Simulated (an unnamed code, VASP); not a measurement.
Mo2Cu3: results and run times by method

The system is a crystal of composition Mo2Cu3. A run at the r²SCAN level (5 atoms, 14×14×14 k mesh) needed 2.0 min in the unnamed code, on 1 thread of an Intel Xeon Platinum 8259CL (Cascade Lake).

Starting cell: 5 atoms, space group I4/mmm, edges of 7.924 Å, angles of 157.8°, 157.8° and 31.6°, 14.19 Å³ per atom. Relaxation of cell and atoms, run with VASP 6.6.1. Settings: plane waves to 600 eV with PAW (Cu, Mo_sv); a 7×7×7 k mesh; no spin polarisation; PBE. Result: relaxed volume 13.98 Å³/atom, no gap.

Another cell: 5 atoms, space group I4/mmm, edges of 7.288 Å, angles of 154.9°, 154.9° and 35.8°, 13.94 Å³ per atom. Single point with forces and stress, run with the unnamed code. Settings: plane waves to 500 eV with PAW; a 14×14×14 k mesh; no spin polarisation. r²SCAN took 2.0 min on 1 thread of an Intel Xeon Platinum 8259CL (Cascade Lake). Result: no gap, pressure −4.5 GPa, largest force 0.104 eV/Å.

The r²SCAN run was launched with:
    dft run input.yaml --threads 1 --pin off --max-ram 2560MiB --backend cpu --events-out ev --progress --plain --runs-dir out

Times are wall-clock times, each measured once on a host shared with other jobs, which makes it rough. The times of the unnamed code are those of a development build of December 2026. Results belong to these settings; their convergence is not shown here.
